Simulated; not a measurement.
# How long does PBE0 take for Au3H4?

Au3H4 has 7 atoms, and is taken here with a charge of −1 and with spin multiplicity 3, which need not be its ground state. A run at the PBE0-D4/def2-TZVPD level (165 basis functions) finished in 14 s, on 4 threads of an Arm Neoverse V2. Every run below took under a minute.

Neighbour distances: Au–Au 2.66 Å, Au–H 1.59 to 1.84 Å. Single points, computed with an electronic-structure code. Settings: def2-TZVPD (165 functions); unrestricted; no search from other starts; core potential. Each run used 4 threads of an Arm Neoverse V2.
- PBE-D4 (started from an earlier run): 8.5 s; energy −409.76050 hartree
- r²SCAN-D4 (started from an earlier run): 24 s; energy −409.81245 hartree
- PBE0-D4: 14 s; energy −409.60079 hartree

No ratio to PBE-D4 is drawn for r²SCAN-D4 or PBE0-D4, because of different settings or a start from an earlier run. The highest filled level lies above zero in at least one run, where the extra charge is then held only by the finite basis.

The PBE0-D4 run was launched with `dft run in.yaml --threads 4 --pin off --events-out ev --progress --plain --max-ram 3916MiB`.

Each time is the wall time of a single run on a shared host, where other jobs can slow it. The times of the program are those of a development build of December 2026. The results hold for the settings shown, and need not be converged.
